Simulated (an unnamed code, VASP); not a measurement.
# How long does r²SCAN take for PtGa2?

The system is a crystal of composition PtGa2. A relaxation of cell and atoms at the r²SCAN level (3 atoms, 7×7×12 k mesh) finished in 39 min in VASP, with 1 MPI rank on an Intel Xeon.

Starting cell: 3 atoms, space group P4/mmm, edges of 4.241, 4.241 and 2.636 Å, angles of 90°, 15.80 Å³ per atom. Relaxation of cell and atoms, run with VASP 6.6.1. Settings: plane waves to 550 eV with PAW (Ga_d, Pt); a 7×7×12 k mesh; no spin polarisation. r²SCAN took 39 min with 1 MPI rank on an Intel Xeon. Result: relaxed volume 17.63 Å³/atom, no gap.

The time of r²SCAN includes a first relaxation with PBE, which took 5.7 min.

Starting cell: 3 atoms, space group P4mm, edges of 3.315, 3.315 and 5.726 Å, angles of 90°, 20.97 Å³ per atom. Relaxation of cell and atoms, run with the unnamed code. Settings: plane waves to 420 eV with PAW; a 6×6×4 k mesh; no spin polarisation; PBE. Result: relaxed volume 18.27 Å³/atom, no gap.

Each step of the r²SCAN run was launched with `mpirun -np 1 vasp_std > vasp.out`.

Times are wall-clock times, each measured once on a shared host, where other jobs can slow it. The unnamed code was a development build of December 2026. Results belong to these settings; their convergence is not shown here.
